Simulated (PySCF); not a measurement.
# C7H13B at 2 levels of theory: results, times and hardware

C7H13B (SMILES C=CBC1CCCC1) has 21 atoms, and is taken here as neutral and with spin multiplicity 1. An NMR calculation at the PBE0/pcSseg-1 level (201 basis functions) finished in 65 s in PySCF, on 1 thread of an Arm Neoverse N1. Every run below took under five minutes.

Neighbour distances: C–C 1.34 to 1.55 Å, B–C 1.55 to 1.56 Å, C–H 1.10 to 1.11 Å, B–H 1.22 Å. NMR calculations, computed with PySCF 2.14.0 (with in-house routines). Settings: pcSseg-1 (201 functions); density fitting. Each run used 1 thread of an Arm Neoverse N1.

| Method | Mean C shielding (ppm) | Mean H shielding (ppm) | HOMO–LUMO gap (eV) | Wall time | Notes |
| --- | --- | --- | --- | --- | --- |
| CAM-B3LYP | 113.8 | 28.23 | 8.93 | 81 s |  |
| PBE0 | 116.1 | 28.11 | 6.49 | 65 s | also field gradients |

No ratio is drawn from the two times, since the runs differ in settings.

Each time is the wall time of a single run on a host shared with other jobs, which makes it rough. Results belong to these settings; their convergence is not shown here.
